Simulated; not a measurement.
AlBSiHF at 2 levels of theory: results, times and hardware

AlBSiHF has 5 atoms, and is taken here with a charge of +1 and with spin multiplicity 2. A run at the r²SCAN-D4/def2-SVP level (69 basis functions) needed 4.8 s, on 1 thread of an Arm Neoverse V1. Every run below took under ten seconds.

Neighbour distances include: Al–Si 2.54 Å, Al–F 1.78 Å, B–Si 1.94 Å, B–F 1.51 Å. Single points, run with an electronic-structure code. Settings: unrestricted. Each one ran with 1 thread of an Arm Neoverse V1.

Method     Basis                    Energy (hartree)  Wall time  Notes
r²SCAN-D4  def2-SVP (69 functions)  −656.49381        4.8 s      no search from other starts
HF         STO-3G (29 functions)    −647.43039        0.85 s

No ratio is drawn from the two times, since the runs differ in settings. ⟨S²⟩ of the unrestricted determinant reaches 1.29, against 0.75 for a pure spin state.

The r²SCAN-D4/def2-SVP run was launched with:
    dft run input.yaml --threads 1 --pin off --max-ram 2610MiB --events-out events.jsonl --progress --plain --runs-dir runs

Times are wall-clock times, each measured once on a shared host, where other jobs can slow it. The times of the program are those of a development build of December 2026. Unless noted, its times include a search for a lower state from other starts. Results belong to these settings; their convergence is not shown here.
